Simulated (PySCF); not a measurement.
# What M06-L and PBE0 cost for C5H4NO

C5H4NO (SMILES O=c1c[c][nH]cc1) has 11 atoms, and is taken here as neutral and with spin multiplicity 2. A run at the PBE0-D3(BJ)/def2-TZVP level (241 basis functions) needed 46 s in PySCF, on 1 thread of an Arm Neoverse N1. Every run below took under five minutes.

Neighbour distances include: C–O 1.22 Å, C–N 1.34 to 1.37 Å, C–C 1.34 to 1.49 Å, N–H 1.01 Å. Single points, run with PySCF 2.14.0 (with in-house routines). Settings: def2-TZVP (241 functions); unrestricted; density fitting. Hardware for each run: 1 thread of an Arm Neoverse N1.

| Method | Energy (hartree) | Dipole (D) | Wall time |
| --- | --- | --- | --- |
| M06-L | −322.90029 | 5.59 | 1.9 min |
| PBE0-D3(BJ) | −322.58285 | 5.99 | 46 s |

No ratio is drawn from the two times, since the runs differ in settings.

Times are wall-clock times, each measured once on a shared host, where other jobs can slow it. The results hold for the settings shown, and need not be converged.
